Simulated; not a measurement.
# How long does PBE0 take for CH7FNPSi?

CH7FNPSi has 12 atoms, and is taken here with a charge of −1 and with spin multiplicity 2. A run at the PBE0/def2-SVP level (113 basis functions) took 2.6 s, on 4 threads of an Arm Neoverse V2.

Neighbour distances include: P–N 1.70 Å, Si–N 1.73 Å, Si–C 1.89 Å, C–F 1.39 Å. Single points with forces, run with an electronic-structure code. Hardware for each run: 4 threads of an Arm Neoverse V2.

| Method | Basis | Energy (hartree) | Wall time | Notes |
| --- | --- | --- | --- | --- |
| RPBE-D3(BJ) | pcseg-2 (256 functions) | −827.82707 | 13 s | restricted open-shell |
| PBE0 | def2-SVP (113 functions) | −826.87388 | 2.6 s | unrestricted; density fitting |

No ratio is drawn from the two times, since the runs differ in settings.

The PBE0/def2-SVP run was launched with `dft run in.yaml --threads 4 --pin off --events-out ev --progress --plain --max-ram 10444MiB`.

Each time is the wall time of a single run on a host shared with other jobs, which makes it rough. The times of the program are those of a development build of December 2026. Unless noted, its times include a search for a lower state from other starts. Results belong to these settings; their convergence is not shown here.
